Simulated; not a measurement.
# What PBE and PBE0 cost for CH8GaN

CH8GaN has 11 atoms, and is taken here as neutral and with spin multiplicity 1. A geometry optimisation at the PBE0/def2-SVP level (100 basis functions) finished in 37 s, on 2 threads of an Arm Neoverse V2.

Neighbour distances at the start: C–N 1.45 Å, Ga–H 1.57 Å, N–H 1.02 to 1.04 Å, C–H 1.10 to 1.11 Å. No bond of normal length joins GaH3 and CH5N, which come within 1.87 Å. Geometry optimisation, run with an electronic-structure code. Settings: def2-SVP (100 functions). PBE0 took 37 s on 2 threads of an Arm Neoverse V2. Result: energy −2021.82542 hartree, dipole 5.27 D.

Neighbour distances at the start: C–N 1.46 Å, Ga–H 1.55 to 1.58 Å, N–H 1.02 to 1.03 Å, C–H 1.11 to 1.12 Å. No bond of normal length joins GaH3 and CH5N, which come within 1.93 Å. Geometry optimisation, computed with an electronic-structure code. Settings: def2-SVP (100 functions). PBE-D4 took 39 s on 2 threads of an Arm Neoverse V1. Result: energy −2021.76954 hartree, dipole 5.23 D.

The PBE0 run was launched with `dft run input.yaml --threads 2 --pin off --max-ram 3072MiB --backend cpu --events-out ev --progress --plain --runs-dir out`.

Each time is the wall time of a single run on a host shared with other jobs, which makes it rough. The times of the program are those of a development build of December 2026. Unless noted, its times include a search for a lower state from other starts. Results belong to these settings; their convergence is not shown here.
